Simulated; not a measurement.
# Timings for Hf5C3: PBE and r²SCAN

The system is a crystal of composition Hf5C3. A run at the r²SCAN level (8 atoms, 10×10×10 k mesh) took 2.7 min, on 1 thread of an Intel Xeon 6975P-C (Granite Rapids).

Cell: 8 atoms, space group Immm, edges of 6.913 Å, angles of 149.6°, 128.7° and 60.8°, 16.17 Å³ per atom. Single points with forces and stress, computed with an electronic-structure code. Settings: a 10×10×10 k mesh; no spin polarisation. Hardware for each run: 1 thread of an Intel Xeon 6975P-C (Granite Rapids).

| Method | Basis | Gap (eV) | Pressure (GPa) | Largest force (eV/Å) | Wall time | Notes |
| --- | --- | --- | --- | --- | --- | --- |
| PBE | PAW, 420 eV | none | 0.0 | 0.001 | 6.1 min | also bands on a path, DOS, Bader charges and populations |
| r²SCAN | PAW, 500 eV | none | −2.0 | 0.086 | 2.7 min |  |

No ratio is drawn from the two times, since the runs differ in settings.

The r²SCAN run was launched with `dft run input.yaml --threads 1 --pin off --max-ram 2560MiB --backend cpu --events-out ev --progress --plain --runs-dir out`.

Each time is the wall time of a single run on a host shared with other jobs, which makes it rough. The program was a development build of December 2026, and later builds may differ in speed. The results hold for the settings shown, and need not be converged.
